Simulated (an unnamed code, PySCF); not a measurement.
# How long does CCSD(T) take for C5H7FN2S?

C5H7FN2S (SMILES CCCc1nsc(F)n1) has 16 atoms, and is taken here as neutral and with spin multiplicity 1. A run at the CCSD(T)/def2-SVP level (165 basis functions) needed 91 s in the unnamed code, on 4 threads of an Arm Neoverse V1.

Neighbour distances include: N–S 1.69 Å, C–S 1.75 Å, C–F 1.32 Å, C–N 1.30 to 1.38 Å. Single points, run with the unnamed code. Hardware for each run: 4 threads of an Arm Neoverse V1.

| Method | Basis | Energy (hartree) | Correlation energy (hartree) | Wall time | Notes |
| --- | --- | --- | --- | --- | --- |
| MP2 | def2-TZVPP (388 functions) | −801.07482 | −1.64303 | 18 s | 13 frozen orbitals |
| CCSD(T) | def2-SVP (165 functions) | −800.24773 | −1.42854 | 91 s | 13 frozen orbitals |

No ratio is drawn from the two times, since the runs differ in settings.

Another geometry was used too. Neighbour distances include: N–S 1.63 Å, C–S 1.75 Å, C–F 1.31 Å, C–N 1.28 to 1.36 Å. NMR calculation, run with PySCF 2.14.0 (with in-house routines). Settings: pcSseg-1 (195 functions); density fitting; PBE0. Result: mean C shielding 95.0 ppm, mean H shielding 29.90 ppm, HOMO–LUMO gap 6.70 eV.

Neighbour distances include: N–S 1.63 Å, C–S 1.75 Å, C–F 1.31 Å, C–N 1.28 to 1.36 Å. Single point, computed with the unnamed code. Settings: def2-SVP (165 functions); no search from other starts. r²SCAN-D4 took 3.3 s on 4 threads of an Arm Neoverse V1. Result: energy −801.60813 hartree.

The CCSD(T)/def2-SVP run was launched with `dft run input.yaml --threads 4 --pin off --max-ram 7830MiB --events-out events.jsonl --progress --plain --runs-dir runs`.

Each time is the wall time of a single run on a shared host, where other jobs can slow it. The unnamed code was a development build of December 2026, and later builds may differ in speed. Unless noted, its times include a search for a lower state from other starts. Results belong to these settings; their convergence is not shown here.
